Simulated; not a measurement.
# How long does r²SCAN take for AlSe?

The system is a crystal of composition AlSe. A relaxation of cell and atoms at the r²SCAN level (2 atoms, 14×14×14 k mesh) took 20 s, on 1 thread of an Arm Neoverse V2. Every run below took under a minute.

Starting cell: 2 atoms, space group Fm-3m, edges of 3.855 Å, angles of 60°, 20.25 Å³ per atom. Relaxation of cell and atoms, run with an electronic-structure code. Settings: plane waves to 500 eV with PAW; a 14×14×14 k mesh; no spin polarisation. r²SCAN took 20 s on 1 thread of an Arm Neoverse V2. Result: relaxed volume 20.17 Å³/atom, no gap.

Starting cell: 2 atoms, space group Fm-3m, edges of 3.393 Å, angles of 60°, 13.81 Å³ per atom. Relaxation of cell and atoms, computed with an electronic-structure code. Settings: plane waves to 420 eV with PAW; an 8×8×8 k mesh; no spin polarisation. PBEsol took 9.8 s on 1 thread of an Arm Neoverse N1. Result: relaxed volume 19.70 Å³/atom, no gap.

The r²SCAN run was launched with `dft run input.yaml --threads 1 --pin off --max-ram 2560MiB --backend cpu --events-out ev --progress --plain --runs-dir out`.

Times are wall-clock times, each measured once on a host shared with other jobs, which makes it rough. The program was a development build of December 2026, and later builds may differ in speed. The results hold for the settings shown, and need not be converged.
